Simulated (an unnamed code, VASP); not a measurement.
# The cost of calculations on Ca2TeS

The system is a crystal of composition Ca2TeS. A run at the G₀W₀@PBE level (4 atoms, 4×4×4 k mesh) finished in 8.2 min in the unnamed code, on 2 threads of an Arm Neoverse V1.

Cell: 4 atoms, space group R-3m, edges of 7.432 Å, angles of 33.3°, 27.52 Å³ per atom. Single points, run with the unnamed code. Settings: no spin polarisation.

| Method | Basis | k mesh | Gap (eV) | Pressure (GPa) | Largest force (eV/Å) | Wall time | Hardware | Notes |
| --- | --- | --- | --- | --- | --- | --- | --- | --- |
| PBE | PAW, 420 eV | 8×8×8 | 1.39 | 0.3 | 0.029 | 4.7 s | 2 threads, Arm Neoverse V2 | also forces, stress and bands on a path |
| r²SCAN | PAW, 500 eV | 6×6×6 | 1.76 | 0.0 | 0.000 | 6.5 s | 2 threads, Arm Neoverse V2 | also forces and stress |
| HSE06 | PAW, 420 eV | 4×4×4 | 2.19 | 0.1 | 0.013 | 1.8 min | 4 threads, Arm Neoverse N1 | also forces, stress, bands on a path and fields on a grid |
| G₀W₀@HSE06 | PAW, 420 eV | 4×4×4 | 3.14 | – | – | 17 min | 2 threads, Arm Neoverse V1 | 414 empty bands; screening to 140 eV; contour deformation |
| G₀W₀@LDA | PAW, 420 eV | 4×4×4 | 2.74 | – | – | 8.8 min | 2 threads, Arm Neoverse V1 | 414 empty bands; screening to 140 eV; contour deformation |
| G₀W₀@PBE | PAW, 420 eV | 4×4×4 | 2.85 | – | – | 8.2 min | 2 threads, Arm Neoverse V1 | 414 empty bands; screening to 140 eV; contour deformation |

No ratio to PBE is drawn for the higher levels, since the runs differ in hardware or settings. The 3.14 eV of G₀W₀@HSE06 is a quasiparticle gap; its starting point has 2.19 eV.

The cell is the same as above. Single points, computed with VASP 6.6.1. Settings: a 4×4×4 k mesh; no spin polarisation. Hardware for each run: 1 MPI rank on an Intel Xeon.

| Method | Basis | Gap (eV) | Pressure (GPa) | Largest force (eV/Å) | Notes |
| --- | --- | --- | --- | --- | --- |
| PBE | PAW (Ca_sv, S, Te), 500 eV | 1.37 | 0.5 | 0.021 | also forces, stress and fields on a grid |
| r²SCAN | PAW (Ca_sv, S, Te), 550 eV | 1.75 | 0.3 | 0.003 | also forces and stress |
| G₀W₀@LDA | PAW (Ca_sv_GW, S_GW, Te_GW), 500 eV | 2.55 | – | – | 46 bands; screening to 100 eV; PRECFOCK = Fast |

The 2.55 eV of G₀W₀@LDA is a quasiparticle gap; its starting point has 1.23 eV. r²SCAN includes a first step with PBE.

Starting cell: 4 atoms, space group R-3m, edges of 7.461 Å, angles of 33.2°, 27.72 Å³ per atom. Relaxation of cell and atoms, run with VASP 6.6.1. Settings: plane waves to 550 eV with PAW (Ca_sv, S, Te); a 6×6×6 k mesh; no spin polarisation; r²SCAN with 1 MPI rank on an AMD EPYC (Zen 5). Result: relaxed volume 27.63 Å³/atom, gap 1.76 eV.

r²SCAN includes a first relaxation with PBE.

The G₀W₀@PBE run was launched with `dft run input.yaml --threads 2 --pin off --max-ram 3686MiB --backend cpu --events-out ev --progress --plain --runs-dir out`.

Each time is the wall time of a single run on a shared host, where other jobs can slow it. The times of the unnamed code are those of a development build of December 2026. Gaps are read on the k mesh, which can miss the band edges. The results hold for the settings shown, and need not be converged.
